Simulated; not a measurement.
What PBE and CCSD(T) cost for MgSiH3F

MgSiH3F has 6 atoms, and is taken here as neutral and with spin multiplicity 1. A run at the CCSD(T)/def2-TZVPP level (147 basis functions) took 25 s, on 2 threads of an Arm Neoverse V1. Every run below took under a minute.

Neighbour distances: Mg–Si 2.56 Å, Mg–F 1.76 Å, Si–H 1.49 Å. Single points, computed with an electronic-structure code. Settings: def2-TZVPP (147 functions). Each one ran with 2 threads of an Arm Neoverse V1.

Method     Energy (hartree)  Correlation energy (hartree)  HOMO–LUMO gap (eV)  Wall time  Notes
PBE-D4     −590.95617        –                             –                   1.4 s
r²SCAN-D4  −591.23203        –                             –                   3.0 s
B3LYP-D4   −591.38280        –                             –                   1.9 s
PBE0-D4    −591.00392        –                             6.30                1.8 s
ωB97M-V    −591.26032        –                             –                   7.0 s
CCSD(T)    −590.47047        −0.63044                      –                   25 s       7 frozen orbitals

With matching settings and hardware, r²SCAN-D4 took about 2.0 times as long as PBE-D4, ωB97M-V about 4.8 times and CCSD(T) about 17 times.

The CCSD(T) run was launched with:
    dft run in.yaml --threads 2 --pin off --events-out ev --progress --plain --max-ram 4352MiB

Times are wall-clock times, each measured once on a host shared with other jobs, which makes it rough. The program was a development build of December 2026, and later builds may differ in speed. Unless noted, its times include a search for a lower state from other starts. The results hold for the settings shown, and need not be converged.
